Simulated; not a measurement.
# What PBE and r²SCAN cost for NiP2

The system is a crystal of composition NiP2. A run at the r²SCAN level (3 atoms, 14×14×8 k mesh) needed 42 s, on 2 threads of an Arm Neoverse V1. Every run below took under a minute.

Cell: 3 atoms, space group P-3m1, edges of 3.167, 3.167 and 4.479 Å, angles of 90°, 90° and 120°, 12.97 Å³ per atom. Single points with forces and stress, run with an electronic-structure code. Settings: a 14×14×8 k mesh. Each one ran with 2 threads of an Arm Neoverse V1.

| Method | Basis | Gap (eV) | Pressure (GPa) | Largest force (eV/Å) | Wall time | Notes |
| --- | --- | --- | --- | --- | --- | --- |
| PBE | PAW, 420 eV | none | 0.0 | 0.001 | 3.3 s | no spin polarisation |
| r²SCAN | PAW, 500 eV | none | −2.3 | 0.030 | 42 s | spin-polarised; also populations and fields on a grid |

No ratio is drawn from the two times, since the runs differ in settings.

The r²SCAN run was launched with `dft run input.yaml --threads 2 --pin off --max-ram 2662MiB --backend cpu --events-out ev --progress --plain --runs-dir out`.

Each time is the wall time of a single run on a host shared with other jobs, which makes it rough. The times of the program are those of a development build of December 2026. With spin, its times can include a search for a lower state. Some runs may not have reached the lowest state. Results belong to these settings; their convergence is not shown here.
